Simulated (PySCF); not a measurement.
# Timings for C3H9Er: r²SCAN, CAM-B3LYP and more

C3H9Er has 13 atoms, and is taken here as neutral and with spin multiplicity 1. A run at the CAM-B3LYP level (120 basis functions) needed 10 s in PySCF, on 2 threads of an Arm Neoverse V1, building on an earlier run. Every run below took under a minute.

Neighbour distances: Er–C 2.34 Å, C–H 1.11 to 1.12 Å. Single points with forces, run with PySCF 2.14.0. Settings: Er lcecp-1-SVP with ECP57, C def2-SVP, H def2-SVP (120 functions); density fitting; 11 f electrons in the core, outside the multiplicity; started from an earlier run. Each one ran with 2 threads of an Arm Neoverse V1.

| Method | Energy (hartree) | HOMO–LUMO gap (eV) | Dipole (D) | Wall time |
| --- | --- | --- | --- | --- |
| r²SCAN | −157.78157 | 3.28 | 4.42 | 14 s |
| HF | −156.51803 | 9.21 | 5.55 | 3.5 s |
| CAM-B3LYP | −157.73158 | 6.48 | 4.68 | 10 s |
| TPSSh | −157.86298 | 3.66 | 4.51 | 13 s |

No ratio to r²SCAN is drawn for CAM-B3LYP or TPSSh, because of a start from an earlier run.

The CAM-B3LYP run was launched with `OMP_NUM_THREADS=2 python run.py`.

Times are wall-clock times, each measured once on a shared host, where other jobs can slow it. The results hold for the settings shown, and need not be converged.
